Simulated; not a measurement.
# What PBE and PBE0 cost for C17H29O4P

C17H29O4P has 51 atoms, and is taken here with a charge of −1 and with spin multiplicity 2. A run at the PBE0-D4/def2-TZVP level (862 basis functions) took 8.0 s, on one NVIDIA H100 GPU and 2 threads of an AMD EPYC 7R13 (Zen 3). Every run below took under a minute.

Neighbour distances include: P–O 1.49 to 1.63 Å, C–P 1.80 Å, C–O 1.36 to 1.42 Å, C–C 1.39 to 1.54 Å. Single points, computed with an electronic-structure code. Settings: def2-TZVP (862 functions); unrestricted; no search from other starts; density fitting. Each one ran with one NVIDIA H100 GPU and 2 threads of an AMD EPYC 7R13 (Zen 3).

| Method | Energy (hartree) | Wall time | Notes |
| --- | --- | --- | --- |
| PBE-D4 | −1306.66118 | 7.5 s | started from an earlier run |
| PBE0-D4 | −1306.76535 | 8.0 s |  |
| ωB97X-V | −1307.63635 | 20 s | started from an earlier run |

No ratio to PBE-D4 is drawn for PBE0-D4 or ωB97X-V, because of different settings or a start from an earlier run. The highest filled level lies above zero in at least one run, where the extra charge is then held only by the finite basis.

The PBE0-D4 run was launched with `dft run in.yaml --threads 2 --pin off --events-out ev --progress --plain --max-ram 20480MiB --backend cuda --devices 0, --max-vram 18GiB`.

Times are wall-clock times, each measured once on a shared host, where other jobs can slow it. Other jobs may have used the GPU too. The program was a development build of December 2026, and later builds may differ in speed. Results belong to these settings; their convergence is not shown here.
